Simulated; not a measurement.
How long does MP2 take for Al8Si2?

Al8Si2 has 10 atoms, and is taken here with a charge of −1 and with spin multiplicity 2. A run at the MP2/def2-SVPD level (240 basis functions) finished in 22 s, on 4 threads of an Intel Xeon Platinum 8581C (Emerald Rapids), building on an earlier run. Every run below took under a minute.

Neighbour distances: Al–Si 2.47 to 2.66 Å, Al–Al 2.60 to 2.94 Å. Single points, run with an electronic-structure code. Settings: unrestricted; no search from other starts. Each run used 4 threads of an Intel Xeon Platinum 8581C (Emerald Rapids).

Method     Basis                      Energy (hartree)  Correlation energy (hartree)  Wall time  Notes
PBE-D4     def2-SVPD (240 functions)  −2516.50559       –                             10 s       started from an earlier run
r²SCAN-D4  def2-SVP (180 functions)   −2517.56274       –                             42 s       started from an earlier run
HF         6-31G (130 functions)      −2512.88378       –                             4.9 s
B3LYP-D4   6-31G (130 functions)      −2518.48486       –                             8.0 s
PBE0-D4    def2-SVPD (240 functions)  −2516.70655       –                             21 s       started from an earlier run
MP2        def2-SVPD (240 functions)  −2513.15715       −0.77112                      22 s       50 frozen orbitals; started from an earlier run

At the same numerical settings on the same kind of machine, B3LYP-D4/6-31G took about 1.6 times as long as HF/6-31G. No ratio to HF/6-31G is drawn for PBE0-D4/def2-SVPD or MP2/def2-SVPD, since the runs differ in settings. ⟨S²⟩ of the unrestricted determinant reaches 2.73, against 0.75 for a pure spin state.

The MP2/def2-SVPD run was launched with:
    dft run in.yaml --threads 4 --pin off --events-out ev --progress --plain --max-ram 6963MiB

Times are wall-clock times, each measured once on a shared host, where other jobs can slow it. The program was a development build of December 2026, and later builds may differ in speed. Results belong to these settings; their convergence is not shown here.
